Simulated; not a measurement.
What HF and r²SCAN cost for CH10BNSi2

CH10BNSi2 (SMILES B[SiH2]N(C)[SiH3]) has 15 atoms, and is taken here as neutral and with spin multiplicity 1. A run at the r²SCAN-D4/def2-SVP level (128 basis functions) needed 2.2 s, on 2 threads of an Intel Xeon Platinum 8375C (Ice Lake). Every run below took under ten seconds.

Neighbour distances include: Si–N 1.70 to 1.78 Å, B–Si 1.96 Å, C–N 1.44 Å, Si–H 1.47 to 1.52 Å. Single points, computed with an electronic-structure code. Each one ran with 2 threads of an Intel Xeon Platinum 8375C (Ice Lake).

Method     Basis                     Energy (hartree)  HOMO–LUMO gap (eV)  Wall time  Notes
r²SCAN-D4  def2-SVP (128 functions)  −702.28174        3.28                2.2 s      no search from other starts
HF         STO-3G (43 functions)     −692.53962        –                   0.28 s

No ratio is drawn from the two times, since the runs differ in settings.

The r²SCAN-D4/def2-SVP run was launched with:
    dft run input.yaml --threads 2 --pin off --max-ram 5220MiB --events-out events.jsonl --progress --plain --runs-dir runs

Each time is the wall time of a single run on a host shared with other jobs, which makes it rough. The program was a development build of December 2026, and later builds may differ in speed. Unless noted, its times include a search for a lower state from other starts. The results hold for the settings shown, and need not be converged.
